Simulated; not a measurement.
# PrN at 2 levels of theory: results, times and hardware

The system is a crystal of composition PrN. A run at the HSE06 level (2 atoms, 6×6×6 k mesh) finished in 6.1 min, on 1 thread of an Arm Neoverse V1. Every run below took under ten minutes.

Cell: 2 atoms, space group R3m, edges of 3.691 Å, angles of 60°, 17.80 Å³ per atom. Single points, computed with an electronic-structure code. Settings: plane waves to 660 eV with PAW (another set); no spin polarisation. Each run used 1 thread of an Arm Neoverse V1.
- PBE (12×12×12 mesh; started from an earlier run; also analysis of states): 21 s; gap 0.49 eV
- HSE06 (6×6×6 mesh; also forces, stress, bands on a path, DOS, populations and fields on a grid): 6.1 min; gap 1.06 eV, pressure −1.4 GPa, largest force 0.063 eV/Å

No cost ratio is given, since the runs differ in settings.

The HSE06 run was launched with `dft run input.yaml --threads 1 --pin off --max-ram 2816MiB --backend cpu --events-out ev --progress --plain --runs-dir out`.

Each time is the wall time of a single run on a shared host, where other jobs can slow it. The program was a development build of December 2026, and later builds may differ in speed. Gaps are read on the k mesh, which can miss the band edges. The results hold for the settings shown, and need not be converged.
